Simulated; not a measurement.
The cost of calculations on SrCuO2

The system is a crystal of composition SrCuO2. A run at the HSE06 level (16 atoms, 5×2×3 k mesh) finished in 2.1 min, on 16 threads of an Intel Xeon 6975P-C (Granite Rapids). Every run below took under five minutes.

Cell: 16 atoms, space group Cmcm, edges of 3.574, 8.359 and 7.822 Å, angles of 90°, 90° and 77.7°, 14.27 Å³ per atom. Single points with forces, stress, populations and fields on a grid, computed with an electronic-structure code. Settings: plane waves to 420 eV with PAW; spin-polarised.

Method  k mesh  Gap (eV)  Pressure (GPa)  Largest force (eV/Å)  Net moment (μB)  Wall time  Hardware                                               Notes
PBE     8×4×4   0.31      3.0             0.272                 0.00             49 s       4 threads, Intel Xeon Platinum 8581C (Emerald Rapids)
HSE06   5×2×3   3.45      0.4             0.164                 0.00             2.1 min    16 threads, Intel Xeon 6975P-C (Granite Rapids)
PBE0    5×2×3   2.35      0.8             0.252                 4.00             1.9 min    16 threads, Arm Neoverse V2                            total moment held

No ratio to PBE is drawn for HSE06 or PBE0, since the runs differ in hardware and settings.

Starting cell: 8 atoms, space group Cmcm, edges of 8.384, 8.384 and 3.935 Å, angles of 90°, 90° and 155.4°, 14.41 Å³ per atom. Relaxation of cell and atoms, computed with an electronic-structure code. Further output: DOS, Bader charges, populations and fields on a grid. Settings: plane waves to 500 eV with PAW; a 5×5×5 k mesh; spin-polarised; started from an earlier run. r²SCAN+U (U = 5.99 eV on Cu) took 3.1 min on 2 threads of an Intel Xeon Platinum 8375C (Ice Lake). Result: relaxed volume 14.32 Å³/atom, gap 0.84 eV, net moment 2.00 μB.

The HSE06 run was launched with:
    dft run input.yaml --threads 16 --pin off --max-ram 32768MiB --backend cpu --events-out ev --progress --plain --runs-dir out

Each time is the wall time of a single run on a host shared with other jobs, which makes it rough. The times of the program are those of a development build of December 2026. With spin, its times can include a search for a lower state. Gaps are read on the k mesh, which can miss the band edges. Some runs may not have reached the lowest state. The results hold for the settings shown, and need not be converged.
